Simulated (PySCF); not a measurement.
# SiH4BrF: results and run times by method

SiH4BrF (SMILES FBr.[SiH4]) has 7 atoms, and is taken here as neutral and with spin multiplicity 1. An NMR calculation at the PBE0/pcSseg-2 level (198 basis functions) needed 16 s in PySCF, on 1 thread of an Intel Xeon 6975P-C (Granite Rapids).

Neighbour distances: Br–F 1.75 Å, Si–H 1.48 to 1.49 Å. No bond of normal length joins SiH4 and BrF, which come within 3.20 Å. TDDFT calculation with polarisability, run with PySCF 2.14.0 (with in-house routines). Settings: def2-TZVPD (176 functions); density fitting. CAM-B3LYP (6 singlets and 2 triplets) took 13 s on 1 thread of an Intel Xeon 6975P-C (Granite Rapids). Result: lowest singlet excitation 3.43 eV, HOMO–LUMO gap 8.02 eV.

The geometry is the same as above. NMR calculation with field gradients, computed with PySCF 2.14.0 (with in-house routines). Settings: pcSseg-2 (198 functions); density fitting. PBE0 took 16 s on 1 thread of an Intel Xeon 6975P-C (Granite Rapids). Result: mean H shielding 27.70 ppm, HOMO–LUMO gap 5.49 eV.

Each time is the wall time of a single run on a host shared with other jobs, which makes it rough. The results hold for the settings shown, and need not be converged.
